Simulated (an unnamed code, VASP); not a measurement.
# CaPb3Se4: PBEsol and r²SCAN

The system is a crystal of composition CaPb3Se4. A relaxation of cell and atoms at the r²SCAN+rVV10 level (8 atoms, 4×4×4 k mesh) finished in 33 s in the unnamed code, on 4 threads of an Arm Neoverse V2.

Starting cell: 8 atoms, space group I-43m, edges of 6.443 Å, angles of 109.5°, 25.74 Å³ per atom. Relaxation of cell and atoms, run with the unnamed code. Settings: plane waves to 500 eV with PAW; a 4×4×4 k mesh; no spin polarisation. r²SCAN+rVV10 took 33 s on 4 threads of an Arm Neoverse V2. Result: relaxed volume 26.40 Å³/atom, gap 0.55 eV.

The cell is the same as at the start above. Single point with forces and stress, computed with VASP 6.6.1. Settings: plane waves to 500 eV with PAW (Ca_sv, Pb_d, Se); a 4×4×4 k mesh; no spin polarisation; PBEsol. Result: gap 0.26 eV, pressure 0.0 GPa, largest force 0.014 eV/Å.

The r²SCAN+rVV10 run was launched with `dft run input.yaml --threads 4 --pin off --max-ram 4608MiB --backend cpu --events-out ev --progress --plain --runs-dir out`.

Each time is the wall time of a single run on a shared host, where other jobs can slow it. The unnamed code was a development build of December 2026, and later builds may differ in speed. Gaps are read on the k mesh, which can miss the band edges. Results belong to these settings; their convergence is not shown here.
